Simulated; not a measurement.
# CH6BSn at 3 levels of theory: results, times and hardware

CH6BSn has 9 atoms, and is taken here as neutral and with spin multiplicity 2. A run at the CCSD(T)/def2-SVP level (84 basis functions) took 26 s, on 2 threads of an Intel Xeon at 2.5 GHz (Skylake/Cascade Lake).

Neighbour distances include: B–Sn 2.37 Å, B–C 1.57 Å, Sn–H 1.78 to 2.11 Å, C–H 1.10 to 1.11 Å. Single points, computed with an electronic-structure code. Settings: unrestricted; core potential. Hardware for each run: 2 threads of an Intel Xeon at 2.5 GHz (Skylake/Cascade Lake).

| Method | Basis | Energy (hartree) | Correlation energy (hartree) | Dipole (D) | Wall time | Notes |
| --- | --- | --- | --- | --- | --- | --- |
| PBE0 | def2-TZVPD (184 functions) | −280.75267 | – | 0.94 | 14 s | also forces |
| MP2 | def2-TZVPP (196 functions) | −279.97362 | −0.60434 | – | 15 s | 6 frozen orbitals |
| CCSD(T) | def2-SVP (84 functions) | −279.69000 | −0.39965 | – | 26 s | 6 frozen orbitals |

No ratio to PBE0/def2-TZVPD is drawn for MP2/def2-TZVPP or CCSD(T)/def2-SVP, since the runs differ in settings.

The CCSD(T)/def2-SVP run was launched with `dft run input.yaml --threads 2 --pin off --max-ram 4350MiB --events-out events.jsonl --progress --plain --runs-dir runs`.

Times are wall-clock times, each measured once on a shared host, where other jobs can slow it. The program was a development build of December 2026, and later builds may differ in speed. Unless noted, its times include a search for a lower state from other starts. The results hold for the settings shown, and need not be converged.
